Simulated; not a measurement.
# Zn5Ga3N3O5: results and run times by method

The system is a periodic cell of composition Zn5Ga3N3O5. A run at the HSE06 level (96 atoms, 1×1×1 k mesh) took 67 s, on one NVIDIA H100 GPU and 4 threads of an AMD EPYC 7R13 (Zen 3). Every run below took under five minutes.

Cell: 96 atoms, space group P1, edges of 9.705, 11.177 and 10.454 Å, angles of 90°, 11.81 Å³ per atom. Single points with forces, populations and analysis of states, run with an electronic-structure code. Settings: a 1×1×1 k mesh; no spin polarisation. Each run used one NVIDIA H100 GPU and 4 threads of an AMD EPYC 7R13 (Zen 3).
- r²SCAN (plane waves to 500 eV with PAW): 8.0 s; gap 0.02 eV, largest force 0.295 eV/Å
- HSE06 (plane waves to 420 eV with PAW): 67 s; gap 0.57 eV, largest force 0.590 eV/Å

No ratio is drawn from the two times, since the runs differ in settings.

The HSE06 run was launched with `dft run in.yaml --threads 4 --pin off --max-ram 42750MiB --runs-dir r --events-out ev --progress --plain --backend cuda --devices 0, --max-vram 37GiB`.

Times are wall-clock times, each measured once on a shared host, where other jobs can slow it. Other jobs may have used the GPU too. The program was a development build of December 2026, and later builds may differ in speed. Gaps are read on the k mesh, which can miss the band edges. The results hold for the settings shown, and need not be converged.
